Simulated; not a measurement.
C8H9F5O2: results and run times by method

C8H9F5O2 (SMILES O=C(O)C1CCC(F)(F)C1CC(F)(F)F) has 24 atoms, and is taken here as neutral and with spin multiplicity 1. A run at the r²SCAN-D4/def2-SVP level (255 basis functions) needed 1.7 s, on 8 threads of an Intel Xeon 6975P-C (Granite Rapids). Every run below took under ten seconds.

Neighbour distances include: C–F 1.34 to 1.37 Å, C–O 1.20 to 1.33 Å, C–C 1.52 to 1.55 Å, O–H 0.97 Å. Single points, run with an electronic-structure code. Each one ran with 8 threads of an Intel Xeon 6975P-C (Granite Rapids).

Method     Basis                     Energy (hartree)  HOMO–LUMO gap (eV)  Wall time  Notes
r²SCAN-D4  def2-SVP (255 functions)  −958.81911        6.16                1.7 s      no search from other starts
HF         STO-3G (84 functions)     −942.42361        –                   0.40 s

No ratio is drawn from the two times, since the runs differ in settings.

The r²SCAN-D4/def2-SVP run was launched with:
    dft run input.yaml --threads 8 --pin off --max-ram 13920MiB --events-out events.jsonl --progress --plain --runs-dir runs

Each time is the wall time of a single run on a host shared with other jobs, which makes it rough. The program was a development build of December 2026, and later builds may differ in speed. Unless noted, its times include a search for a lower state from other starts. Results belong to these settings; their convergence is not shown here.
